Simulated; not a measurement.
# How long does CCSD(T) take for Si2NH6?

Si2NH6 has 9 atoms, and is taken here with a charge of −1 and with spin multiplicity 1. A run at the CCSD(T)/def2-TZVPPD level (235 basis functions) took 1.8 min, on 2 threads of an Arm Neoverse V2. Every run below took under five minutes.

Neighbour distances: Si–Si 2.32 Å, Si–N 2.11 Å, Si–H 1.52 to 1.54 Å, N–H 1.01 to 1.02 Å. Single points, computed with an electronic-structure code. Settings: def2-TZVPPD (235 functions). Hardware for each run: 2 threads of an Arm Neoverse V2.

| Method | Energy (hartree) | Correlation energy (hartree) | HOMO–LUMO gap (eV) | Wall time | Notes |
| --- | --- | --- | --- | --- | --- |
| PBE-D4 | −636.97136 | – | – | 5.5 s |  |
| r²SCAN-D4 | −637.24454 | – | – | 8.0 s |  |
| B3LYP-D4 | −637.39437 | – | – | 6.5 s |  |
| PBE0-D4 | −637.02802 | – | 1.71 | 5.5 s |  |
| ωB97M-V | −637.25145 | – | – | 16 s |  |
| CCSD(T) | −636.32910 | −0.57006 | – | 1.8 min | 11 frozen orbitals |

At the same numerical settings on the same kind of machine, r²SCAN-D4 took about 1.5 times as long as PBE-D4, ωB97M-V about 2.9 times and CCSD(T) about 20 times. The highest filled level lies above zero in at least one run, where the extra charge is then held only by the finite basis.

The CCSD(T) run was launched with `dft run in.yaml --threads 2 --pin off --events-out ev --progress --plain --max-ram 4352MiB`.

Times are wall-clock times, each measured once on a host shared with other jobs, which makes it rough. The times of the program are those of a development build of December 2026. Unless noted, its times include a search for a lower state from other starts. Results belong to these settings; their convergence is not shown here.
